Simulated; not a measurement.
# Timings for C5H10N2: r²SCAN, CCSD(T) and more

C5H10N2 (SMILES NC1=CCCC1N) has 17 atoms, and is taken here as neutral and with spin multiplicity 1. A run at the CCSD(T)/def2-SVP level (148 basis functions) took 20 s, on 2 threads of an Intel Xeon 6975P-C (Granite Rapids). Every run below took under a minute.

Neighbour distances: C–N 1.37 to 1.46 Å, C–C 1.35 to 1.54 Å, N–H 1.01 to 1.02 Å, C–H 1.09 to 1.11 Å. Single points, computed with an electronic-structure code. Each one ran with 2 threads of an Intel Xeon 6975P-C (Granite Rapids).

| Method | Basis | Energy (hartree) | Correlation energy (hartree) | Wall time | Notes |
| --- | --- | --- | --- | --- | --- |
| MP2 | def2-TZVPP (357 functions) | −305.41287 | −1.25657 | 11 s | 7 frozen orbitals |
| CCSD(T) | def2-SVP (148 functions) | −304.94403 | −1.12662 | 20 s | 7 frozen orbitals |

No ratio is drawn from the two times, since the runs differ in settings.

Another geometry was used too. Neighbour distances: C–N 1.39 to 1.46 Å, C–C 1.33 to 1.54 Å, N–H 1.01 to 1.02 Å, C–H 1.08 to 1.11 Å. Single point, computed with an electronic-structure code. Settings: def2-SVP (148 functions); no search from other starts. r²SCAN-D4 took 1.7 s on 2 threads of an Intel Xeon 6975P-C (Granite Rapids). Result: energy −305.62961 hartree, HOMO–LUMO gap 5.32 eV.

The CCSD(T)/def2-SVP run was launched with `dft run input.yaml --threads 2 --pin off --max-ram 5220MiB --events-out events.jsonl --progress --plain --runs-dir runs`.

Times are wall-clock times, each measured once on a host shared with other jobs, which makes it rough. The program was a development build of December 2026, and later builds may differ in speed. Unless noted, its times include a search for a lower state from other starts. Results belong to these settings; their convergence is not shown here.
